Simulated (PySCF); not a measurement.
# What B97-D and PBE0 cost for C5H8F2OSi

C5H8F2OSi (SMILES FC(F)OC1C=CC[SiH2]1) has 17 atoms, and is taken here as neutral and with spin multiplicity 1. An NMR calculation at the PBE0/cc-pVDZ level (170 basis functions) took 24 s in PySCF, on 1 thread of an Arm Neoverse V2.

Neighbour distances include: Si–C 1.91 to 1.93 Å, C–F 1.34 to 1.37 Å, C–O 1.33 to 1.45 Å, C–C 1.32 to 1.50 Å. NMR calculations, computed with PySCF 2.14.0 (with in-house routines). Settings: density fitting. Each run used 1 thread of an Arm Neoverse V2.

| Method | Basis | Mean C shielding (ppm) | Mean H shielding (ppm) | HOMO–LUMO gap (eV) | Wall time | Notes |
| --- | --- | --- | --- | --- | --- | --- |
| B97-D | ANO-RCC-VDZP (170 functions) | 88.6 | 27.26 | 5.40 | 2.2 min | also field gradients |
| PBE0 | cc-pVDZ (170 functions) | 102.6 | 27.31 | 7.58 | 24 s |  |
| mPW1PW91 | pcSseg-0 (101 functions) | 89.6 | 28.71 | 7.76 | 12 s | also field gradients |

No ratio to B97-D/ANO-RCC-VDZP is drawn for PBE0/cc-pVDZ or mPW1PW91/pcSseg-0, since the runs differ in settings.

Times are wall-clock times, each measured once on a host shared with other jobs, which makes it rough. The results hold for the settings shown, and need not be converged.
